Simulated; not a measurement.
# C6H7N2S at 3 levels of theory: results, times and hardware

C6H7N2S (SMILES CC[n+]1csc(C#N)c1) has 16 atoms, and is taken here with a charge of +1 and with spin multiplicity 1. A run at the CCSD(T)/def2-SVP level (165 basis functions) needed 74 s, on 4 threads of an Arm Neoverse V1. Every run below took under five minutes.

Neighbour distances: C–S 1.70 to 1.76 Å, C–N 1.17 to 1.49 Å, C–C 1.38 to 1.52 Å, C–H 1.10 to 1.11 Å. Single points, run with an electronic-structure code. Each run used 4 threads of an Arm Neoverse V1.

| Method | Basis | Energy (hartree) | Correlation energy (hartree) | Wall time | Notes |
| --- | --- | --- | --- | --- | --- |
| MP2 | def2-TZVPP (388 functions) | −739.10000 | −1.51923 | 20 s | 13 frozen orbitals |
| CCSD(T) | def2-SVP (165 functions) | −738.41515 | −1.35582 | 74 s | 13 frozen orbitals |

No cost ratio is given, since the runs differ in settings.

Another geometry was used too. Neighbour distances: C–S 1.69 to 1.74 Å, C–N 1.14 to 1.45 Å, C–C 1.37 to 1.53 Å, C–H 1.08 to 1.09 Å. Single point, run with an electronic-structure code. Settings: def2-SVP (165 functions); no search from other starts. r²SCAN-D4 took 2.8 s on 4 threads of an Arm Neoverse V1. Result: energy −739.66251 hartree.

The CCSD(T)/def2-SVP run was launched with `dft run input.yaml --threads 4 --pin off --max-ram 7830MiB --events-out events.jsonl --progress --plain --runs-dir runs`.

Each time is the wall time of a single run on a host shared with other jobs, which makes it rough. The times of the program are those of a development build of December 2026. Unless noted, its times include a search for a lower state from other starts. The results hold for the settings shown, and need not be converged.
